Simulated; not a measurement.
# Al9P9 at 2 levels of theory: results, times and hardware

The system is a supercell of composition Al9P9. A run at the HSE06 level (18 atoms, 6×6×1 k mesh) needed 12 s, on one NVIDIA H100 GPU and 2 threads of an AMD EPYC 7R13 (Zen 3). Every run below took under a minute.

Cell: 18 atoms, edges of 3.894, 3.894 and 28.615 Å, angles of 90°, 90° and 120°, 20.88 Å³ per atom. Single points, computed with an electronic-structure code. Settings: plane waves to 420 eV with PAW (an earlier set); no spin polarisation. Each one ran with one NVIDIA H100 GPU and 2 threads of an AMD EPYC 7R13 (Zen 3).

| Method | k mesh | Gap (eV) | Wall time | Notes |
| --- | --- | --- | --- | --- |
| PBE-D3(BJ) | 9×9×1 | 1.72 | 3.5 s | also forces |
| HSE06 | 6×6×1 | 2.31 | 12 s |  |

No cost ratio is given, since the runs differ in settings.

Each time is the wall time of a single run on a host shared with other jobs, which makes it rough. Other jobs may have used the GPU too. The times of the program are those of a development build of December 2026. Gaps lie between the cell's highest filled and lowest empty level on the k mesh. Results belong to these settings; their convergence is not shown here.
